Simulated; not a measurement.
# How long does CCSD(T) take for CH4FGe?

CH4FGe has 7 atoms, and is taken here with a charge of −1 and with spin multiplicity 1. A run at the CCSD(T)/def2-TZVPPD level (199 basis functions) finished in 2.3 min, on 2 threads of an Intel Xeon Platinum 8259CL (Cascade Lake). Every run below took under five minutes.

Neighbour distances: Ge–C 1.93 Å, C–F 1.45 Å, Ge–H 1.56 to 1.60 Å, C–H 1.11 Å. Single points, computed with an electronic-structure code. Settings: def2-TZVPPD (199 functions). Hardware for each run: 2 threads of an Intel Xeon Platinum 8259CL (Cascade Lake).
- PBE-D4: 3.7 s; energy −2216.89943 hartree
- r²SCAN-D4: 7.0 s; energy −2217.28427 hartree
- B3LYP-D4: 6.5 s; energy −2217.42324 hartree
- PBE0-D4: 6.0 s; energy −2216.95263 hartree, HOMO–LUMO gap 3.92 eV
- ωB97M-V: 19 s; energy −2217.18828 hartree
- CCSD(T) (11 frozen orbitals): 2.3 min; energy −2215.72692 hartree, correlation energy −0.75792 hartree

At the same numerical settings on the same kind of machine, r²SCAN-D4 took about 1.9 times as long as PBE-D4, ωB97M-V about 5.1 times and CCSD(T) about 38 times. The highest filled level lies above zero in at least one run, where the extra charge is then held only by the finite basis.

The CCSD(T) run was launched with `dft run in.yaml --threads 2 --pin off --events-out ev --progress --plain --max-ram 4352MiB`.

Times are wall-clock times, each measured once on a host shared with other jobs, which makes it rough. The program was a development build of December 2026, and later builds may differ in speed. Unless noted, its times include a search for a lower state from other starts. The results hold for the settings shown, and need not be converged.
